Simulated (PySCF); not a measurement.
# CH2Cl2K at 6 levels of theory: results, times and hardware

CH2Cl2K has 6 atoms, and is taken here with a charge of +1 and with spin multiplicity 1. A run at the HSE06/def2-TZVP level (150 basis functions) finished in 13 s in PySCF, on 1 thread of an Arm Neoverse N1. Every run below took under a minute.

Neighbour distances: K–Cl 3.19 Å, C–Cl 1.78 Å, C–H 1.10 Å. Single points, run with PySCF 2.14.0 (with in-house routines). Settings: def2-TZVP (150 functions); density fitting. Hardware for each run: 1 thread of an Arm Neoverse N1.

| Method | Energy (hartree) | HOMO–LUMO gap (eV) | Wall time |
| --- | --- | --- | --- |
| BLYP-D3(BJ) | −1559.49759 | 5.93 | 11 s |
| PBE-D3(BJ) | −1558.87306 | 6.00 | 10 s |
| M06-L | −1559.49197 | 6.51 | 17 s |
| HSE06 | −1559.05452 | 7.49 | 13 s |
| PBE0-D3(BJ) | −1559.00025 | 8.19 | 5.1 s |
| ωB97X-D3(BJ) | −1559.55325 | 11.99 | 6.6 s |

With matching settings and hardware, PBE0-D3(BJ) took about 0.51 times as long as PBE-D3(BJ). A ratio under one can come from fewer iterations or a quieter host. No ratio to PBE-D3(BJ) is drawn for M06-L, since the runs differ in settings.

Times are wall-clock times, each measured once on a shared host, where other jobs can slow it. The results hold for the settings shown, and need not be converged.
